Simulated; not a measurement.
# The cost of calculations on Ge3H6O9

Ge3H6O9 has 18 atoms, and is taken here as neutral and with spin multiplicity 1. A run at the PBE0-D4/def2-TZVP level (459 basis functions) needed 90 s, on 4 threads of an Intel Xeon at 2.5 GHz, building on an earlier run. Every run below took under five minutes.

Neighbour distances: Ge–O 1.65 to 2.09 Å, O–O 1.42 to 1.58 Å, Ge–H 1.53 to 1.54 Å, O–H 0.98 to 1.04 Å. Single points, run with an electronic-structure code. Settings: def2-TZVP (459 functions); no search from other starts; started from an earlier run. Each run used 4 threads of an Intel Xeon at 2.5 GHz.
- PBE-D4 (also forces): 42 s; energy −6910.22483 hartree, HOMO–LUMO gap 2.95 eV, dipole 6.30 D
- r²SCAN-D4: 51 s; energy −6911.47474 hartree, HOMO–LUMO gap 3.57 eV
- PBE0-D4: 90 s; energy −6910.30983 hartree, HOMO–LUMO gap 5.63 eV

No ratio to PBE-D4 is drawn for r²SCAN-D4 or PBE0-D4, since the runs differ in settings.

The PBE0-D4 run was launched with `dft run in.yaml --threads 4 --pin off --events-out ev --progress --plain --max-ram 6963MiB`.

Times are wall-clock times, each measured once on a shared host, where other jobs can slow it. The times of the program are those of a development build of December 2026. The results hold for the settings shown, and need not be converged.
